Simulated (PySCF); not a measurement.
# How long does PBE0 take for C5H4NS?

C5H4NS (SMILES S=c1cc[c]c[nH]1) has 11 atoms, and is taken here as neutral and with spin multiplicity 2. A run at the PBE0-D3(BJ)/def2-TZVP level (247 basis functions) finished in 35 s in PySCF, on 1 thread of an Arm Neoverse V1. Every run below took under five minutes.

Neighbour distances include: C–S 1.66 Å, C–N 1.36 to 1.38 Å, C–C 1.35 to 1.44 Å, N–H 1.02 Å. Single points, computed with PySCF 2.14.0 (with in-house routines). Settings: def2-TZVP (247 functions); unrestricted; density fitting.

| Method | Energy (hartree) | Dipole (D) | Wall time | Hardware |
| --- | --- | --- | --- | --- |
| BHandHLYP | −645.73350 | 4.83 | 38 s | 1 thread, Arm Neoverse V1 |
| M06-2X | −645.76746 | 4.65 | 2.0 min | 1 thread, Arm Neoverse N1 |
| PBE0-D3(BJ) | −645.47032 | 4.57 | 35 s | 1 thread, Arm Neoverse V1 |

No ratio to BHandHLYP is drawn for M06-2X, since the runs differ in hardware and settings.

Times are wall-clock times, each measured once on a host shared with other jobs, which makes it rough. The results hold for the settings shown, and need not be converged.
